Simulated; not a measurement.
# Na33Cl31: results and run times by method

The system is a supercell of composition Na33Cl31 with a charge of −1 per cell. A run at the HSE06 level (64 atoms, 1×1×1 shifted k mesh) took 52 s, on one NVIDIA GB300 GPU and 8 threads of an Arm Neoverse V2. Every run below took under a minute.

Cell: 64 atoms, edges of 11.200 Å, angles of 90°, 21.95 Å³ per atom. Single point with forces, populations and analysis of states, computed with an electronic-structure code. Settings: plane waves to 420 eV with PAW; a 1×1×1 shifted k mesh; spin-polarised; symmetry off. HSE06 took 52 s on one NVIDIA GB300 GPU and 8 threads of an Arm Neoverse V2. Result: largest force 0.112 eV/Å.

At one k point in this cell, the results of HSE06 may be off.

Starting cell: 64 atoms, edges of 11.200 Å, angles of 90°, 21.95 Å³ per atom. Its atoms' positions may differ from those above. Relaxation of the atoms, computed with an electronic-structure code. Further output: populations. Settings: plane waves to 420 eV with PAW; a 1×1×1 shifted k mesh; spin-polarised; symmetry off. PBEsol took 6.0 s on one NVIDIA GB300 GPU and 8 threads of an Arm Neoverse V2. Result: gap 0.11 eV, net moment 0.99 μB.

The HSE06 run was launched with `dft run in.yaml --threads 8 --pin off --max-ram 118750MiB --runs-dir r --events-out ev --progress --plain --backend cuda --devices 0,`.

Times are wall-clock times, each measured once on a host shared with other jobs, which makes it rough. Other jobs may have used the GPU too. The times of the program are those of a development build of December 2026. With spin, its times can include a search for a lower state. Gaps lie between the cell's highest filled and lowest empty level on the k mesh. The results hold for the settings shown, and need not be converged.
